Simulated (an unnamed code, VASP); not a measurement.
# The cost of calculations on NaNbI6

The system is a crystal of composition NaNbI6. A relaxation of cell and atoms at the r²SCAN+rVV10 level (8 atoms, 4×4×4 k mesh) needed 2.2 h in VASP, with 1 MPI rank on an Intel Xeon.

Starting cell: 8 atoms, space group Fm-3m, edges of 8.323 Å, angles of 60°, 50.95 Å³ per atom. Relaxation of cell and atoms, computed with VASP 6.6.1. Settings: plane waves to 550 eV with PAW (I, Na_pv, Nb_sv); a 4×4×4 k mesh; no spin polarisation. r²SCAN+rVV10 took 2.2 h with 1 MPI rank on an Intel Xeon. Result: relaxed volume 50.79 Å³/atom, gap 0.78 eV.

The time of r²SCAN+rVV10 includes a first relaxation with PBE, which took 18 min.

Starting cell: 8 atoms, space group P1, edges of 8.257, 8.230 and 8.185 Å, angles of 59.4°, 59.5° and 58.5°, 48.17 Å³ per atom. Relaxation of cell and atoms, run with the unnamed code. Settings: plane waves to 420 eV with PAW; a 4×4×4 k mesh; no spin polarisation; PBEsol on 4 threads of an Arm Neoverse V1. Result: relaxed volume 36.62 Å³/atom, gap 0.48 eV.

Each step of the r²SCAN+rVV10 run was launched with `mpirun -np 1 vasp_std > vasp.out`.

Each time is the wall time of a single run on a host shared with other jobs, which makes it rough. The unnamed code was a development build of December 2026. Gaps are read on the k mesh, which can miss the band edges. The results hold for the settings shown, and need not be converged.
